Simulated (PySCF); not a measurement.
# What r²SCAN and TPSSh cost for C2H7OTl

C2H7OTl has 11 atoms, and is taken here as neutral and with spin multiplicity 1. A run at the TPSSh level (103 basis functions) took 29 s in PySCF, on 2 threads of an Arm Neoverse V1, building on an earlier run. Every run below took under a minute.

Neighbour distances: Tl–O 2.15 Å, Tl–C 2.21 to 2.22 Å, O–H 0.98 Å, C–H 1.10 to 1.11 Å. Single points with forces, run with PySCF 2.14.0. Settings: Tl def2-SVP with ECP60, C def2-SVP, H def2-SVP, O def2-SVP (103 functions); density fitting; started from an earlier run. Hardware for each run: 2 threads of an Arm Neoverse V1.
- M06-L: 16 s; energy −328.08574 hartree, HOMO–LUMO gap 4.48 eV, dipole 3.11 D
- r²SCAN: 14 s; energy −327.98545 hartree, HOMO–LUMO gap 4.45 eV, dipole 3.03 D
- HF: 3.3 s; energy −325.99751 hartree, HOMO–LUMO gap 11.68 eV, dipole 3.88 D
- TPSSh: 29 s; energy −327.95680 hartree, HOMO–LUMO gap 5.00 eV, dipole 3.01 D

No ratio to M06-L is drawn for TPSSh, because of a start from an earlier run.

The TPSSh run was launched with `OMP_NUM_THREADS=2 python run.py`.

Each time is the wall time of a single run on a shared host, where other jobs can slow it. Results belong to these settings; their convergence is not shown here.
